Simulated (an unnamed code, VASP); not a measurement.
# MoPbTe4: PBEsol and r²SCAN

The system is a crystal of composition MoPbTe4. A relaxation of cell and atoms at the r²SCAN+rVV10 level (6 atoms, 6×6×6 k mesh) needed 6.7 min in the unnamed code, on 2 threads of an Arm Neoverse V2.

Starting cell: 6 atoms, space group I422, edges of 5.883 Å, angles of 104.7°, 104.7° and 119.5°, 25.51 Å³ per atom. Relaxation of cell and atoms, computed with the unnamed code. Settings: plane waves to 500 eV with PAW; a 6×6×6 k mesh; no spin polarisation. r²SCAN+rVV10 took 6.7 min on 2 threads of an Arm Neoverse V2. Result: relaxed volume 27.04 Å³/atom, no gap.

Another cell: 6 atoms, space group I422, edges of 5.881 Å, angles of 104.8°, 104.8° and 119.4°, 25.51 Å³ per atom. Single point with forces and stress, computed with VASP 6.6.1. Settings: plane waves to 500 eV with PAW (Mo_sv, Pb_d, Te); a 4×4×4 k mesh; no spin polarisation; PBEsol. Result: no gap, pressure 0.0 GPa.

The r²SCAN+rVV10 run was launched with `dft run input.yaml --threads 2 --pin off --max-ram 2211MiB --backend cpu --events-out ev --progress --plain --runs-dir out`.

Each time is the wall time of a single run on a host shared with other jobs, which makes it rough. The unnamed code was a development build of December 2026, and later builds may differ in speed. Results belong to these settings; their convergence is not shown here.
